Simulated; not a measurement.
# InAlSiNH4 at 2 levels of theory: results, times and hardware

InAlSiNH4 has 8 atoms, and is taken here with a charge of +1 and with spin multiplicity 1. A run at the r²SCAN-D4/def2-SVP level (96 basis functions) finished in 1.8 s, on 1 thread of an Intel Xeon 6975P-C (Granite Rapids). Every run below took under ten seconds.

Neighbour distances include: In–Al 3.26 Å, In–N 2.48 Å, Si–N 1.63 Å, Al–N 1.82 Å. No bond of normal length joins InAlSiNH2, H and H, which come within 0.85 Å. Single points, computed with an electronic-structure code. Hardware for each run: 1 thread of an Intel Xeon 6975P-C (Granite Rapids).

| Method | Basis | Energy (hartree) | HOMO–LUMO gap (eV) | Wall time | Notes |
| --- | --- | --- | --- | --- | --- |
| r²SCAN-D4 | def2-SVP (96 functions) | −778.74326 | 3.58 | 1.8 s | no search from other starts; core potential |
| HF | STO-3G (54 functions) | −6263.38550 | – | 0.60 s |  |

No ratio is drawn from the two times, since the runs differ in settings.

The r²SCAN-D4/def2-SVP run was launched with `dft run input.yaml --threads 1 --pin off --max-ram 2610MiB --events-out events.jsonl --progress --plain --runs-dir runs`.

Times are wall-clock times, each measured once on a shared host, where other jobs can slow it. The program was a development build of December 2026, and later builds may differ in speed. Unless noted, its times include a search for a lower state from other starts. The results hold for the settings shown, and need not be converged.
